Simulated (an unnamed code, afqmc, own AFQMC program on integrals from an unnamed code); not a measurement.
# Timings for WN2: PBE, CCSD(T) and more

WN2 has 3 atoms, and is taken here as neutral and with spin multiplicity 5, which need not be its ground state. A run at the CCSD(T)/def2-QZVPP level (195 basis functions) finished in 33 s in the unnamed code, on one NVIDIA H100 GPU and 1 thread of an AMD EPYC 7R13 (Zen 3).

Neighbour distances: W–N 1.66 to 2.04 Å. The geometry need not be a minimum. Single points, computed with the unnamed code. Settings: unrestricted; core potential.

| Method | Basis | Energy (hartree) | Correlation energy (hartree) | Wall time | Hardware | Notes |
| --- | --- | --- | --- | --- | --- | --- |
| PBE | def2-TZVP (102 functions) | −176.37075 | – | 20 s | 1 thread, AMD EPYC 7R13 (Zen 3) |  |
| r²SCAN | def2-TZVP (102 functions) | −176.42904 | – | 20 s | 1 thread, AMD EPYC 7R13 (Zen 3) |  |
| B3LYP | def2-TZVP (102 functions) | −176.46271 | – | 3.9 s | 1 thread, AMD EPYC 7R13 (Zen 3) |  |
| PBE0 | def2-TZVP (102 functions) | −176.30328 | – | 4.3 s | 1 thread, AMD EPYC 7R13 (Zen 3) |  |
| ωB97M-V | def2-TZVP (102 functions) | −176.30488 | – | 33 s | 1 thread, AMD EPYC 7R13 (Zen 3) |  |
| B2PLYP | def2-TZVP (102 functions) | −176.17351 | – | 12 s | 1 thread, AMD EPYC 7R13 (Zen 3) | 6 frozen orbitals |
| CCSD(T) | def2-TZVPP (118 functions) | −175.74448 | −0.55137 | 17 s | 1 × NVIDIA H100 + 1 thread, AMD EPYC 7R13 (Zen 3) | 6 frozen orbitals |
| CCSD(T) | def2-QZVPP (195 functions) | −175.77972 | −0.58008 | 33 s | 1 × NVIDIA H100 + 1 thread, AMD EPYC 7R13 (Zen 3) | 6 frozen orbitals |
| CCSDT(Q) | def2-SVP (60 functions) | −175.49924 | −0.46382 | 34 s | 1 × NVIDIA H100 + 1 thread, AMD EPYC 7R13 (Zen 3) | 6 frozen orbitals |

No ratio to PBE/def2-TZVP is drawn for the higher levels, because of different hardware or settings or searches for a lower state. ⟨S²⟩ of the unrestricted determinant reaches 6.58, against 6.00 for a pure spin state. The T1 diagnostic reaches 0.089, so coupled cluster is less dependable here than usual.

The geometry is the same as above. Single point, run with afqmc (an in-house AFQMC program). Settings: def2-SVP (60 functions); unrestricted; 16 correlated electrons; integrals made beforehand. AFQMC/HF (phaseless, with the HF trial state; statistical error 1.56 millihartree) on one NVIDIA H100 GPU and 2 threads of an AMD EPYC 7R13 (Zen 3). Result: energy −175.49629 hartree.

Another geometry was used too. Neighbour distances: W–N 1.85 Å. Single points, run with the unnamed code. Settings: def2-SVP (60 functions); unrestricted; core potential. Hardware for each run: 1 thread of an AMD EPYC 7R13 (Zen 3).

| Method | Energy (hartree) | Correlation energy (hartree) | Wall time | Notes |
| --- | --- | --- | --- | --- |
| PBE | −176.16733 | – | 33 s |  |
| HF | −175.00171 | – | 14 s |  |
| RPA@PBE | −175.61235 | −0.79251 | 32 s | 6 frozen orbitals |

No ratio to PBE is drawn for RPA@PBE, because of searches for a lower state. ⟨S²⟩ of the unrestricted determinant reaches 7.66, against 6.00 for a pure spin state.

The CCSD(T)/def2-QZVPP run was launched with `dft run in.yaml --threads 1 --pin off --events-out ev --progress --plain --max-ram 16896MiB --backend cuda --devices 0, --max-vram 18GiB`.

Times are wall-clock times, each measured once on a shared host, where other jobs can slow it. Other jobs may have used the GPU too. The unnamed code was a development build of December 2026, and later builds may differ in speed. Unless noted, its times include a search for a lower state from other starts. The results hold for the settings shown, and need not be converged.
